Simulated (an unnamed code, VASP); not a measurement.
Ge3Si5: PBEsol and HSE06

The system is a periodic cell of composition Ge3Si5. A run at the HSE06 level (64 atoms, 1×1×1 k mesh) finished in 4.4 min in the unnamed code, on 7 threads of an Arm Neoverse V2.

Cell: 64 atoms, space group P1, edges of 11.028 Å, angles of 90°, 20.96 Å³ per atom. Single point with forces, populations and analysis of states, computed with the unnamed code. Settings: plane waves to 420 eV with PAW; a 1×1×1 k mesh; no spin polarisation. HSE06 took 4.4 min on 7 threads of an Arm Neoverse V2. Result: gap 1.19 eV, largest force 0.102 eV/Å.

The cell is the same as above. Single point with forces and stress, computed with VASP 6.6.1. Settings: plane waves to 550 eV with PAW (Ge_d, Si); a 1×1×1 shifted k mesh; no spin polarisation; symmetry off. PBEsol result: gap 1.03 eV, pressure 0.0 GPa, largest force 0.028 eV/Å.

Each time is the wall time of a single run on a host shared with other jobs, which makes it rough. The unnamed code was a development build of December 2026, and later builds may differ in speed. Gaps are read on the k mesh, which can miss the band edges. The results hold for the settings shown, and need not be converged.
